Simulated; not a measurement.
# BeF3 at 11 levels of theory: results, times and hardware

BeF3 has 4 atoms, and is taken here with a charge of −1 and with spin multiplicity 1. A run at the CCSD(T)/def2-TZVPPD level (142 basis functions) finished in 12 s, on 4 threads of an Arm Neoverse V1, building on an earlier run.

Neighbour distances: Be–F 1.48 Å. Single points, run with an electronic-structure code. Settings: no search from other starts. Hardware for each run: 4 threads of an Arm Neoverse V1.

| Method | Basis | Energy (hartree) | Correlation energy (hartree) | HOMO–LUMO gap (eV) | Wall time | Notes |
| --- | --- | --- | --- | --- | --- | --- |
| LDA | def2-TZVPD (142 functions) | −312.61015 | – | 6.24 | 0.40 s | started from an earlier run |
| revPBE-D4 | def2-TZVPD (142 functions) | −314.61025 | – | 5.76 | 0.65 s | started from an earlier run |
| r²SCAN-D4 | def2-TZVPD (142 functions) | −314.58526 | – | 6.94 | 1.1 s | started from an earlier run |
| HF | STO-3G (20 functions) | −308.60927 | – | 20.04 | 0.10 s |  |
| LC-ωPBE | def2-TZVPD (142 functions) | −314.54211 | – | 11.99 | 0.70 s | started from an earlier run |
| PBE0-D4 | def2-TZVPD (142 functions) | −314.40351 | – | 8.46 | 0.75 s | started from an earlier run |
| ωB97M-V | def2-TZVPD (142 functions) | −314.64401 | – | 11.23 | 2.1 s | started from an earlier run |
| B2PLYP | def2-TZVPD (142 functions) | −314.56232 | – | – | 1.2 s | 3 frozen orbitals; started from an earlier run |
| MP2 | def2-TZVPD (142 functions) | −314.22964 | −0.85848 | – | 0.60 s | 3 frozen orbitals; started from an earlier run |
| RPA@PBE | def2-TZVPD (142 functions) | −314.60743 | −1.27897 | – | 1.2 s | 3 frozen orbitals; started from an earlier run |
| CCSD(T) | def2-TZVPPD (142 functions) | −314.25317 | −0.88201 | – | 12 s | 3 frozen orbitals; started from an earlier run |

No ratio to LDA/def2-TZVPD is drawn for the higher levels, because of different settings or a start from an earlier run.

The CCSD(T)/def2-TZVPPD run was launched with `dft run in.yaml --threads 4 --pin off --events-out ev --progress --plain --max-ram 3916MiB`.

Each time is the wall time of a single run on a host shared with other jobs, which makes it rough. The times of the program are those of a development build of December 2026. Results belong to these settings; their convergence is not shown here.
